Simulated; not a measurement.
# How long does r²SCAN take for SnNH?

SnNH (SMILES [N]#[SnH]) has 3 atoms, and is taken here as neutral and with spin multiplicity 1. A run at the r²SCAN-D4/def2-SVP level (45 basis functions) needed 0.90 s, on 1 thread of an Arm Neoverse V2. Every run below took under ten seconds.

Neighbour distances: Sn–N 1.77 Å, Sn–H 1.81 Å. Single points, computed with an electronic-structure code. Each one ran with 1 thread of an Arm Neoverse V2.

| Method | Basis | Energy (hartree) | Wall time | Notes |
| --- | --- | --- | --- | --- |
| r²SCAN-D4 | def2-SVP (45 functions) | −269.49433 | 0.90 s | no search from other starts; core potential |
| HF | STO-3G (33 functions) | −6017.40441 | 0.36 s |  |

No ratio is drawn from the two times, since the runs differ in settings.

The r²SCAN-D4/def2-SVP run was launched with `dft run input.yaml --threads 1 --pin off --max-ram 2610MiB --events-out events.jsonl --progress --plain --runs-dir runs`.

Times are wall-clock times, each measured once on a shared host, where other jobs can slow it. The times of the program are those of a development build of December 2026. Unless noted, its times include a search for a lower state from other starts. The results hold for the settings shown, and need not be converged.
